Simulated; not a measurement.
Ga17N15: results and run times by method

The system is a supercell of composition Ga17N15 with a charge of +1 per cell. A run at the HSE06 level (32 atoms, 1×1×1 shifted k mesh) needed 41 s, on one NVIDIA H100 GPU and 2 threads of an AMD EPYC 7R13 (Zen 3), building on an earlier run.

Cell: 32 atoms, edges of 6.437, 6.437 and 10.487 Å, angles of 90°, 90° and 120°, 11.76 Å³ per atom. Single points with forces, run with an electronic-structure code. Settings: a 1×1×1 shifted k mesh; spin-polarised; total moment held. Each one ran with one NVIDIA H100 GPU and 2 threads of an AMD EPYC 7R13 (Zen 3).

Method  Basis                         Gap (eV)  Largest force (eV/Å)  Net moment (μB)  Wall time  Notes
LDA     PAW (an earlier set), 420 eV  0.31      0.158                 1.00             3.0 s
PBE     PAW (an earlier set), 550 eV  0.45      0.036                 1.00             4.8 s
r²SCAN  PAW (an earlier set), 500 eV  0.68      0.182                 1.00             6.6 s
HSE06   PAW (an earlier set), 420 eV  1.29      0.323                 1.00             41 s       started from an earlier run; also populations, field gradients and analysis of states

No ratio to PBE is drawn for r²SCAN or HSE06, since the runs differ in settings. The gap is 0.98 eV wider with HSE06 than with LDA. At one k point in this cell, the results of HSE06 may be off.

Times are wall-clock times, each measured once on a host shared with other jobs, which makes it rough. Other jobs may have used the GPU too. The times of the program are those of a development build of December 2026. With spin, its times can include a search for a lower state. Gaps lie between the cell's highest filled and lowest empty level on the k mesh. The 1×1×1 mesh is coarse, and a denser one would cost more. Results belong to these settings; their convergence is not shown here.
